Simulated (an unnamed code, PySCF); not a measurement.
# What CCSD(T) cost for C3H9B2N

C3H9B2N (SMILES BN(B)CC=C) has 15 atoms, and is taken here as neutral and with spin multiplicity 1. A run at the CCSD(T)/6-31G* level (102 basis functions) needed 67 s in PySCF, on 1 thread of an Intel Xeon at 2.7 GHz.

Neighbour distances include: C–N 1.46 Å, B–N 1.42 Å, C–C 1.32 to 1.49 Å, C–H 1.08 to 1.10 Å. Single points, run with PySCF 2.14.0. Each one ran with 1 thread of an Intel Xeon at 2.7 GHz.

| Method | Basis | Energy (hartree) | Correlation energy (hartree) | HOMO–LUMO gap (eV) | Dipole (D) | Wall time | Notes |
| --- | --- | --- | --- | --- | --- | --- | --- |
| HF | def2-SVP (129 functions) | −222.52092 | – | 12.77 | 1.42 | 28 s | also forces |
| B3LYP | 6-31G** (129 functions) | −224.21699 | – | 6.14 | 1.59 | 70 s | also forces |
| PBE0 | def2-SVP (129 functions) | −223.74439 | – | 6.52 | 1.62 | 75 s | also forces |
| B2PLYP | aug-cc-pVDZ (219 functions) | −223.96439 | – | – | – | 4.9 min | 6 frozen orbitals |
| CCSD(T) | 6-31G* (102 functions) | −223.45496 | −0.77448 | – | – | 67 s | 6 frozen orbitals |

On like hardware and at like settings, PBE0/def2-SVP took about 2.7 times as long as HF/def2-SVP. No ratio to HF/def2-SVP is drawn for B3LYP/6-31G**, B2PLYP/aug-cc-pVDZ or CCSD(T)/6-31G*, since the runs differ in settings.

Another geometry was used too. Neighbour distances include: C–N 1.47 Å, C–C 1.32 to 1.50 Å, B–N 1.41 Å, C–H 1.08 to 1.10 Å. Single point, run with the unnamed code. Settings: def2-SVP (129 functions); no search from other starts. r²SCAN-D4 result: energy −223.87748 hartree.

The CCSD(T)/6-31G* run was launched with `OMP_NUM_THREADS=1 python calc.py`.

Each time is the wall time of a single run on a shared host, where other jobs can slow it. The results hold for the settings shown, and need not be converged.
